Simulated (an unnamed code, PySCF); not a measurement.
# The cost of calculations on C6H14O2

C6H14O2 (SMILES CC(C)OCCCO) has 22 atoms, and is taken here as neutral and with spin multiplicity 1.

Neighbour distances: C–O 1.40 to 1.43 Å, C–C 1.53 Å, O–H 0.97 Å, C–H 1.09 to 1.10 Å. Single points, computed with the unnamed code. Each one ran with 2 threads of an Intel Xeon 6975P-C (Granite Rapids).
- r²SCAN-D4 (def2-SVP, 182 functions; no search from other starts): 2.5 s; energy −386.99192 hartree, HOMO–LUMO gap 7.18 eV
- HF (STO-3G, 54 functions): 0.36 s; energy −380.28584 hartree

No cost ratio is given, since the runs differ in settings.

Another geometry was used too. Neighbour distances: C–O 1.40 to 1.42 Å, C–C 1.51 to 1.52 Å, O–H 0.97 Å, C–H 1.10 to 1.11 Å. NMR calculation with field gradients, computed with PySCF 2.14.0 (with in-house routines). Settings: pcSseg-1 (206 functions); density fitting; continuum solvent, chloroform; PBE0. Result: mean C shielding 136.1 ppm, mean H shielding 29.01 ppm, HOMO–LUMO gap 8.93 eV.

The r²SCAN-D4/def2-SVP run was launched with `dft run input.yaml --threads 2 --pin off --max-ram 5220MiB --events-out events.jsonl --progress --plain --runs-dir runs`.

Times are wall-clock times, each measured once on a host shared with other jobs, which makes it rough. The times of the unnamed code are those of a development build of December 2026. Unless noted, its times include a search for a lower state from other starts. Results belong to these settings; their convergence is not shown here.
